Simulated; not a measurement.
# How long does HSE06 take for AlC62?

The system is a supercell of composition AlC62. A run at the HSE06 level (63 atoms, 1×1×1 shifted k mesh) took 4.6 min, on 7 threads of an Arm Neoverse V2. Every run below took under five minutes.

Cell: 63 atoms, edges of 7.108 Å, angles of 90°, 5.70 Å³ per atom. Single points with forces, populations and analysis of states, run with an electronic-structure code. Settings: a 1×1×1 shifted k mesh; spin-polarised; symmetry off. Hardware for each run: 7 threads of an Arm Neoverse V2.

| Method | Basis | Gap (eV) | Largest force (eV/Å) | Net moment (μB) | Wall time |
| --- | --- | --- | --- | --- | --- |
| r²SCAN | PAW, 500 eV | 0.24 | 0.507 | 1.00 | 55 s |
| HSE06 | PAW, 420 eV | – | 0.814 | – | 4.6 min |

No cost ratio is given, since the runs differ in settings. At one k point in this cell, the results of HSE06 may be off. The forces show that the atoms are well away from equilibrium.

The HSE06 run was launched with `dft run in.yaml --threads 7 --pin off --max-ram 13300MiB --runs-dir r --events-out ev --progress --plain`.

Each time is the wall time of a single run on a shared host, where other jobs can slow it. The times of the program are those of a development build of December 2026. With spin, its times can include a search for a lower state. Gaps lie between the cell's highest filled and lowest empty level on the k mesh. The 1×1×1 mesh is coarse, and a denser one would cost more. Some runs may not have reached the lowest state. The results hold for the settings shown, and need not be converged.
